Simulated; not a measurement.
# The cost of calculations on GaBH2F2

GaBH2F2 has 6 atoms, and is taken here as neutral and with spin multiplicity 1. A run at the CCSD(T)/def2-TZVPP level (169 basis functions) needed 61 s, on 2 threads of an Arm Neoverse V1. Every run below took under five minutes.

Neighbour distances: B–F 1.32 Å, Ga–H 1.67 Å, B–H 1.19 Å. No bond of normal length joins BHF2 and GaH, which come within 3.19 Å. Single points, run with an electronic-structure code. Settings: def2-TZVPP (169 functions). Hardware for each run: 2 threads of an Arm Neoverse V1.

| Method | Energy (hartree) | Correlation energy (hartree) | HOMO–LUMO gap (eV) | Wall time | Notes |
| --- | --- | --- | --- | --- | --- |
| PBE-D4 | −2150.24306 | – | – | 1.6 s |  |
| r²SCAN-D4 | −2150.65080 | – | – | 3.7 s |  |
| B3LYP-D4 | −2150.83692 | – | – | 2.5 s |  |
| PBE0-D4 | −2150.28546 | – | 4.34 | 2.3 s |  |
| ωB97M-V | −2150.60214 | – | – | 8.0 s |  |
| CCSD(T) | −2149.01039 | −0.84747 | – | 61 s | 12 frozen orbitals |

With matching settings and hardware, r²SCAN-D4 took about 2.3 times as long as PBE-D4, ωB97M-V about 5.0 times and CCSD(T) about 38 times.

The CCSD(T) run was launched with `dft run in.yaml --threads 2 --pin off --events-out ev --progress --plain --max-ram 4352MiB`.

Times are wall-clock times, each measured once on a shared host, where other jobs can slow it. The program was a development build of December 2026, and later builds may differ in speed. Unless noted, its times include a search for a lower state from other starts. Results belong to these settings; their convergence is not shown here.
